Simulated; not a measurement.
# The cost of calculations on C2Sc2

C2Sc2 has 4 atoms, and is taken here with a charge of +1 and with spin multiplicity 2. A run at the PBE0-D4/def2-TZVP level (152 basis functions) finished in 9.5 s, on 4 threads of an Arm Neoverse V2, building on an earlier run. Every run below took under a minute.

Neighbour distances: Sc–Sc 3.81 Å, Sc–C 2.03 Å, C–C 1.39 Å. Single points, computed with an electronic-structure code. Settings: def2-TZVP (152 functions); unrestricted; no search from other starts; started from an earlier run. Each run used 4 threads of an Arm Neoverse V2.
- PBE-D4: 11 s; energy −1596.78211 hartree
- r²SCAN-D4: 25 s; energy −1597.19547 hartree
- PBE0-D4: 9.5 s; energy −1596.82483 hartree

No ratio to PBE-D4 is drawn for r²SCAN-D4 or PBE0-D4, because of a start from an earlier run.

The PBE0-D4 run was launched with `dft run in.yaml --threads 4 --pin off --events-out ev --progress --plain --max-ram 3916MiB`.

Each time is the wall time of a single run on a host shared with other jobs, which makes it rough. The times of the program are those of a development build of December 2026. The results hold for the settings shown, and need not be converged.
